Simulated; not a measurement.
# What r²SCAN and CCSD(T) cost for C5H9BFP

C5H9BFP (SMILES C#CC(C)=C(F)[BH2-][PH3+]) has 17 atoms, and is taken here as neutral and with spin multiplicity 1. A run at the CCSD(T)/def2-SVP level (161 basis functions) took 64 s, on 4 threads of an Arm Neoverse V1.

Neighbour distances include: B–P 1.97 Å, C–F 1.36 Å, C–C 1.22 to 1.51 Å, B–C 1.60 Å. Single points, run with an electronic-structure code. Hardware for each run: 4 threads of an Arm Neoverse V1.
- MP2 (def2-TZVPP, 385 functions; 12 frozen orbitals): 17 s; energy −660.79747 hartree, correlation energy −1.32928 hartree
- CCSD(T) (def2-SVP, 161 functions; 12 frozen orbitals): 64 s; energy −660.17025 hartree, correlation energy −1.18625 hartree

No ratio is drawn from the two times, since the runs differ in settings.

Another geometry was used too. Neighbour distances include: B–P 1.92 Å, C–F 1.37 Å, C–C 1.20 to 1.50 Å, B–C 1.61 Å. Single point, computed with an electronic-structure code. Settings: def2-SVP (161 functions); no search from other starts. r²SCAN-D4 took 2.8 s on 4 threads of an Arm Neoverse V1. Result: energy −661.33752 hartree.

The CCSD(T)/def2-SVP run was launched with `dft run input.yaml --threads 4 --pin off --max-ram 7830MiB --events-out events.jsonl --progress --plain --runs-dir runs`.

Times are wall-clock times, each measured once on a shared host, where other jobs can slow it. The times of the program are those of a development build of December 2026. Unless noted, its times include a search for a lower state from other starts. The results hold for the settings shown, and need not be converged.
